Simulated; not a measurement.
What PBE and CCSD(T) cost for C2HBO

C2HBO has 5 atoms, and is taken here as neutral and with spin multiplicity 1. A run at the CCSD(T)/def2-TZVPP level (138 basis functions) finished in 6.5 s, on 2 threads of an Arm Neoverse V2. Every run below took under ten seconds.

Neighbour distances: C–O 1.17 Å, C–C 1.63 Å, B–C 1.36 to 1.46 Å, C–H 1.08 Å. Single points, computed with an electronic-structure code. Settings: def2-TZVPP (138 functions). Hardware for each run: 2 threads of an Arm Neoverse V2.

Method     Energy (hartree)  Correlation energy (hartree)  HOMO–LUMO gap (eV)  Wall time  Notes
PBE-D4     −176.62633        –                             –                   1.0 s
r²SCAN-D4  −176.73418        –                             –                   2.4 s
B3LYP-D4   −176.83658        –                             –                   1.3 s
PBE0-D4    −176.61871        –                             5.17                1.2 s
ωB97M-V    −176.76964        –                             –                   4.1 s
CCSD(T)    −176.46083        −0.67680                      –                   6.5 s      4 frozen orbitals

With matching settings and hardware, r²SCAN-D4 took about 2.4 times as long as PBE-D4, ωB97M-V about 4.1 times and CCSD(T) about 6.5 times.

The CCSD(T) run was launched with:
    dft run in.yaml --threads 2 --pin off --events-out ev --progress --plain --max-ram 4352MiB

Times are wall-clock times, each measured once on a host shared with other jobs, which makes it rough. The times of the program are those of a development build of December 2026. Unless noted, its times include a search for a lower state from other starts. Results belong to these settings; their convergence is not shown here.
